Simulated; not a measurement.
# LiBSiH4O: results and run times by method

LiBSiH4O has 8 atoms, and is taken here as neutral and with spin multiplicity 1. A run at the CCSD(T)/def2-TZVPP level (179 basis functions) took 25 s, on 2 threads of an Arm Neoverse V2.

Neighbour distances include: Si–O 1.51 Å, Li–O 1.87 Å, Li–B 1.96 Å, B–H 1.20 to 1.24 Å. Single points, computed with an electronic-structure code. Settings: def2-TZVPP (179 functions). Each one ran with 2 threads of an Arm Neoverse V2.

| Method | Energy (hartree) | Correlation energy (hartree) | HOMO–LUMO gap (eV) | Wall time | Notes |
| --- | --- | --- | --- | --- | --- |
| PBE-D4 | −399.29461 | – | – | 1.6 s |  |
| r²SCAN-D4 | −399.50071 | – | – | 3.0 s |  |
| B3LYP-D4 | −399.64344 | – | – | 2.1 s |  |
| PBE0-D4 | −399.32817 | – | 4.03 | 2.0 s |  |
| ωB97M-V | −399.52642 | – | – | 8.5 s |  |
| CCSD(T) | −398.93359 | −0.58192 | – | 25 s | 7 frozen orbitals |

On like hardware and at like settings, r²SCAN-D4 took about 1.9 times as long as PBE-D4, ωB97M-V about 5.5 times and CCSD(T) about 16 times.

The CCSD(T) run was launched with `dft run in.yaml --threads 2 --pin off --events-out ev --progress --plain --max-ram 4352MiB`.

Each time is the wall time of a single run on a shared host, where other jobs can slow it. The times of the program are those of a development build of December 2026. Unless noted, its times include a search for a lower state from other starts. The results hold for the settings shown, and need not be converged.
